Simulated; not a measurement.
# Timings for C2H3F3SSi: PBE, CCSD(T) and more

C2H3F3SSi (SMILES C=CS[Si](F)(F)F) has 10 atoms, and is taken here as neutral and with spin multiplicity 1. A run at the CCSD(T)/def2-TZVPP level (281 basis functions) needed 7.0 s, on one NVIDIA H100 GPU and 2 threads of an AMD EPYC 7R13 (Zen 3).

Neighbour distances include: Si–S 2.08 Å, Si–F 1.57 to 1.58 Å, C–S 1.79 Å, C–C 1.32 Å. Single points, computed with an electronic-structure code. Hardware for each run: one NVIDIA H100 GPU and 2 threads of an AMD EPYC 7R13 (Zen 3).

| Method | Basis | Energy (hartree) | Correlation energy (hartree) | HOMO–LUMO gap (eV) | Dipole (D) | Wall time | Notes |
| --- | --- | --- | --- | --- | --- | --- | --- |
| PBE-D4 | def2-TZVPP (281 functions) | −1064.93626 | – | 4.71 | 2.27 | 3.0 s | also forces |
| r²SCAN-D4 | def2-TZVPP (281 functions) | −1065.42160 | – | 5.19 | 2.34 | 2.9 s | also forces |
| B3LYP-D4 | def2-TZVPP (281 functions) | −1065.68932 | – | 6.50 | 2.36 | 2.9 s | also forces |
| PBE0-D4 | def2-TZVPP (281 functions) | −1065.00260 | – | 6.96 | – | 2.8 s |  |
| ωB97X-V | def2-TZVPP (281 functions) | −1065.40483 | – | 11.58 | – | 5.5 s |  |
| B2PLYP | def2-TZVPP (281 functions) | −1065.16979 | – | – | – | 3.5 s | 15 frozen orbitals |
| MP2 | def2-QZVPP (515 functions) | −1064.18377 | −1.46744 | – | – | 4.7 s | 15 frozen orbitals |
| CCSD(T) | def2-TZVPP (281 functions) | −1064.10689 | −1.42940 | – | – | 7.0 s | 15 frozen orbitals |

No ratio to PBE-D4/def2-TZVPP is drawn for the higher levels, because of different settings or a GPU on a shared host.

The CCSD(T)/def2-TZVPP run was launched with `dft run in.yaml --threads 2 --pin off --events-out ev --progress --plain --max-ram 22528MiB --backend cuda --devices 0, --max-vram 18GiB`.

Each time is the wall time of a single run on a shared host, where other jobs can slow it. Other jobs may have used the GPU too. The times of the program are those of a development build of December 2026. Unless noted, its times include a search for a lower state from other starts. Results belong to these settings; their convergence is not shown here.
